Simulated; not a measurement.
# How long does r²SCAN take for CH6AlMgN?

CH6AlMgN has 10 atoms, and is taken here as neutral and with spin multiplicity 1. A run at the r²SCAN-D4/def2-SVP level (94 basis functions) took 2.0 s, on 2 threads of an Arm Neoverse V1. Every run below took under ten seconds.

Neighbour distances include: Mg–Al 2.66 Å, Al–C 2.07 Å, Mg–N 2.10 Å, C–N 1.28 Å. Single points, computed with an electronic-structure code. Each run used 2 threads of an Arm Neoverse V1.
- r²SCAN-D4 (def2-SVP, 94 functions; no search from other starts): 2.0 s; energy −538.62160 hartree
- HF (STO-3G, 34 functions): 0.14 s; energy −530.74581 hartree

No ratio is drawn from the two times, since the runs differ in settings.

The r²SCAN-D4/def2-SVP run was launched with `dft run input.yaml --threads 2 --pin off --max-ram 4350MiB --events-out events.jsonl --progress --plain --runs-dir runs`.

Times are wall-clock times, each measured once on a shared host, where other jobs can slow it. The times of the program are those of a development build of December 2026. Unless noted, its times include a search for a lower state from other starts. The results hold for the settings shown, and need not be converged.
